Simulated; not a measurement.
# InAlNH3Cl: results and run times by method

InAlNH3Cl has 7 atoms, and is taken here with a charge of −1 and with spin multiplicity 1. A run at the r²SCAN-D4/def2-SVPD level (127 basis functions) took 1.5 s, on 2 threads of an Intel Xeon 6975P-C (Granite Rapids).

Neighbour distances include: In–Cl 2.74 Å, In–Al 3.22 Å, In–N 2.15 Å, Al–Cl 2.21 Å. Single points, computed with an electronic-structure code. Each run used 2 threads of an Intel Xeon 6975P-C (Granite Rapids).
- r²SCAN-D4 (def2-SVPD, 127 functions; no search from other starts; core potential): 1.5 s; energy −949.23194 hartree, HOMO–LUMO gap 3.29 eV
- HF (STO-3G, 53 functions): 0.32 s; energy −6431.96210 hartree

No cost ratio is given, since the runs differ in settings.

The r²SCAN-D4/def2-SVPD run was launched with `dft run input.yaml --threads 2 --pin off --max-ram 4350MiB --events-out events.jsonl --progress --plain --runs-dir runs`.

Times are wall-clock times, each measured once on a host shared with other jobs, which makes it rough. The times of the program are those of a development build of December 2026. Unless noted, its times include a search for a lower state from other starts. Results belong to these settings; their convergence is not shown here.
